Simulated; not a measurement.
# Timings for C5H7AlO: HF and r²SCAN

C5H7AlO (SMILES [AlH2][CH2]c1ccoc1) has 14 atoms, and is taken here as neutral and with spin multiplicity 1. A run at the r²SCAN-D4/def2-SVP level (137 basis functions) took 2.1 s, on 4 threads of an Arm Neoverse V1. Every run below took under ten seconds.

Neighbour distances include: Al–C 2.01 Å, C–O 1.34 to 1.35 Å, C–C 1.36 to 1.49 Å, Al–H 1.55 Å. Single points, computed with an electronic-structure code. Each run used 4 threads of an Arm Neoverse V1.

| Method | Basis | Energy (hartree) | Wall time | Notes |
| --- | --- | --- | --- | --- |
| r²SCAN-D4 | def2-SVP (137 functions) | −511.88861 | 2.1 s | no search from other starts |
| HF | STO-3G (46 functions) | −503.92249 | 0.18 s |  |

No ratio is drawn from the two times, since the runs differ in settings.

The r²SCAN-D4/def2-SVP run was launched with `dft run input.yaml --threads 4 --pin off --max-ram 7830MiB --events-out events.jsonl --progress --plain --runs-dir runs`.

Times are wall-clock times, each measured once on a shared host, where other jobs can slow it. The program was a development build of December 2026, and later builds may differ in speed. Unless noted, its times include a search for a lower state from other starts. Results belong to these settings; their convergence is not shown here.
